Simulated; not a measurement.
# How long does PBE0 take for C5B?

C5B has 6 atoms, and is taken here with a charge of −1 and with spin multiplicity 1. A run at the PBE0-D4/def2-TZVPD level (222 basis functions) finished in 1.5 s, on 4 threads of an Intel Xeon Platinum 8488C (Sapphire Rapids), building on an earlier run. Every run below took under ten seconds.

Neighbour distances: C–C 1.33 to 1.90 Å, B–C 1.46 to 1.87 Å. Single points, computed with an electronic-structure code. Settings: def2-TZVPD (222 functions); no search from other starts; started from an earlier run. Each run used 4 threads of an Intel Xeon Platinum 8488C (Sapphire Rapids).

| Method | Energy (hartree) | HOMO–LUMO gap (eV) | Wall time |
| --- | --- | --- | --- |
| PBE-D4 | −214.96497 | 1.71 | 1.1 s |
| PBE0-D4 | −214.95877 | 3.40 | 1.5 s |

No ratio is drawn from the two times, because of a start from an earlier run.

The PBE0-D4 run was launched with `dft run in.yaml --threads 4 --pin off --events-out ev --progress --plain --max-ram 4787MiB`.

Each time is the wall time of a single run on a host shared with other jobs, which makes it rough. The program was a development build of December 2026, and later builds may differ in speed. The results hold for the settings shown, and need not be converged.
